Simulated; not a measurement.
How long does r²SCAN take for Hf4N?

The system is a crystal of composition Hf4N. A run at the r²SCAN level (10 atoms, 6×6×6 k mesh) needed 42 s, on 1 thread of an AMD EPYC 9R45 (Zen 5).

Cell: 10 atoms, space group Cmce, edges of 6.489, 6.489 and 5.159 Å, angles of 90°, 90° and 120.7°, 18.67 Å³ per atom. Single points with forces and stress, run with an electronic-structure code. Settings: a 6×6×6 k mesh; no spin polarisation. Each one ran with 1 thread of an AMD EPYC 9R45 (Zen 5).

Method  Basis        Gap (eV)  Pressure (GPa)  Largest force (eV/Å)  Wall time  Notes
PBE     PAW, 420 eV  none      0.0             0.006                 2.8 min    also bands on a path, DOS, Bader charges, populations and fields on a grid
r²SCAN  PAW, 500 eV  none      −1.7            0.170                 42 s

No cost ratio is given, since the runs differ in settings.

The r²SCAN run was launched with:
    dft run input.yaml --threads 1 --pin off --max-ram 2560MiB --backend cpu --events-out ev --progress --plain --runs-dir out

Times are wall-clock times, each measured once on a shared host, where other jobs can slow it. The times of the program are those of a development build of December 2026. The results hold for the settings shown, and need not be converged.
